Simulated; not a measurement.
# C4H6F2S2 at 3 levels of theory: results, times and hardware

C4H6F2S2 (SMILES FC(F)C1CSCS1) has 14 atoms, and is taken here as neutral and with spin multiplicity 1. A run at the CCSD(T)/def2-SVP level (150 basis functions) took 51 s, on 4 threads of an Arm Neoverse V1. Every run below took under a minute.

Neighbour distances: C–S 1.82 to 1.85 Å, C–F 1.36 to 1.37 Å, C–C 1.52 to 1.53 Å, C–H 1.10 Å. Single points, run with an electronic-structure code. Hardware for each run: 4 threads of an Arm Neoverse V1.

| Method | Basis | Energy (hartree) | Correlation energy (hartree) | Wall time | Notes |
| --- | --- | --- | --- | --- | --- |
| MP2 | def2-TZVPP (354 functions) | −1150.58175 | −1.51371 | 17 s | 16 frozen orbitals |
| CCSD(T) | def2-SVP (150 functions) | −1149.64323 | −1.27730 | 51 s | 16 frozen orbitals |

No cost ratio is given, since the runs differ in settings.

Another geometry was used too. Neighbour distances: C–S 1.80 to 1.84 Å, C–F 1.35 to 1.36 Å, C–C 1.52 to 1.53 Å, C–H 1.09 to 1.10 Å. Single point, computed with an electronic-structure code. Settings: def2-SVP (150 functions); no search from other starts. r²SCAN-D4 took 2.8 s on 4 threads of an Arm Neoverse V1. Result: energy −1151.35755 hartree.

The CCSD(T)/def2-SVP run was launched with `dft run input.yaml --threads 4 --pin off --max-ram 7830MiB --events-out events.jsonl --progress --plain --runs-dir runs`.

Each time is the wall time of a single run on a host shared with other jobs, which makes it rough. The times of the program are those of a development build of December 2026. Unless noted, its times include a search for a lower state from other starts. Results belong to these settings; their convergence is not shown here.
